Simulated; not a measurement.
# C2H7FSn: results and run times by method

C2H7FSn has 11 atoms, and is taken here as neutral and with spin multiplicity 1. A run at the CCSD(T)/def2-TZVPP level (241 basis functions) finished in 22 s, on 8 threads of an Intel Xeon 6975P-C (Granite Rapids). Every run below took under a minute.

Neighbour distances: Sn–F 1.96 Å, Sn–C 2.18 Å, C–H 1.09 to 1.10 Å. No bond of normal length joins CH3FSn and CH4, which come within 2.72 Å. The geometry need not be a minimum. Single points, computed with an electronic-structure code. Settings: core potential. Each run used 8 threads of an Intel Xeon 6975P-C (Granite Rapids).

| Method | Basis | Energy (hartree) | Correlation energy (hartree) | HOMO–LUMO gap (eV) | Wall time | Notes |
| --- | --- | --- | --- | --- | --- | --- |
| LDA | def2-TZVPP (241 functions) | −392.91623 | – | – | 0.50 s |  |
| PBE-D4 | def2-TZVPP (241 functions) | −394.47230 | – | – | 0.70 s |  |
| B97M-V | def2-TZVPP (241 functions) | −394.64830 | – | – | 1.9 s |  |
| r²SCAN-D4 | def2-TZVPP (241 functions) | −394.67029 | – | – | 1.1 s |  |
| B3LYP-D4 | def2-TZVPP (241 functions) | −394.78247 | – | – | 0.80 s |  |
| PBE0-D4 | def2-TZVPP (241 functions) | −394.49229 | – | 4.34 | 0.90 s |  |
| ωB97M-V | def2-TZVPP (241 functions) | −394.54989 | – | – | 2.3 s |  |
| PBE-QIDH | def2-TZVPP (241 functions) | −394.26616 | – | – | 1.7 s | 7 frozen orbitals |
| MP2 | def2-QZVPP (463 functions) | −393.92644 | −1.20600 | – | 6.5 s | 7 frozen orbitals |
| RPA@PBE | def2-TZVPP (241 functions) | −394.12880 | −1.47461 | – | 2.5 s | 7 frozen orbitals |
| CCSD(T) | def2-TZVPP (241 functions) | −393.70979 | −1.00103 | – | 22 s | 7 frozen orbitals |

At the same numerical settings on the same kind of machine, PBE-QIDH/def2-TZVPP took about 0.90 times as long as B97M-V/def2-TZVPP, RPA@PBE/def2-TZVPP about 1.3 times and CCSD(T)/def2-TZVPP about 11 times. A ratio under one can come from fewer iterations or a quieter host. No ratio to B97M-V/def2-TZVPP is drawn for B3LYP-D4/def2-TZVPP, PBE0-D4/def2-TZVPP or MP2/def2-QZVPP, because of different settings or a very short run.

The CCSD(T)/def2-TZVPP run was launched with `dft run in.yaml --threads 8 --pin off --events-out ev --progress --plain --max-ram 19148MiB`.

Each time is the wall time of a single run on a host shared with other jobs, which makes it rough. The times of the program are those of a development build of December 2026. Unless noted, its times include a search for a lower state from other starts. The results hold for the settings shown, and need not be converged.
